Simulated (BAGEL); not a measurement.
# What HF and PBE0 cost for C4H4Cl

C4H4Cl (SMILES Cl[CH-]C1=CC1) has 9 atoms, and is taken here with a charge of −1 and with spin multiplicity 1. A run at the PBE0/cc-pVDZ level (94 basis functions) needed 32 s in BAGEL, on 1 thread of an Intel Xeon at 2.5 GHz (Skylake/Cascade Lake). Every run below took under a minute.

Neighbour distances: C–Cl 1.80 Å, C–C 1.33 to 1.50 Å, C–H 1.08 to 1.10 Å. Single points, run with BAGEL 1.2.2. Settings: cc-pVDZ (94 functions); density fitting with qzvpp-jkfit. Hardware for each run: 1 thread of an Intel Xeon at 2.5 GHz (Skylake/Cascade Lake).
- HF: 5.7 s; energy −613.17354 hartree, HOMO–LUMO gap 11.37 eV
- PBE0: 32 s; energy −614.60433 hartree, HOMO–LUMO gap 5.27 eV

No ratio is drawn from the two times, because of possibly different loads on the hosts. The highest filled level lies above zero in at least one run, where the extra charge is then held only by the finite basis.

The PBE0 run was launched with `BAGEL_NUM_THREADS=1 BAGEL job.json > job.out`.

Times are wall-clock times, each measured once on a host shared with other jobs, which makes it rough. The results hold for the settings shown, and need not be converged.
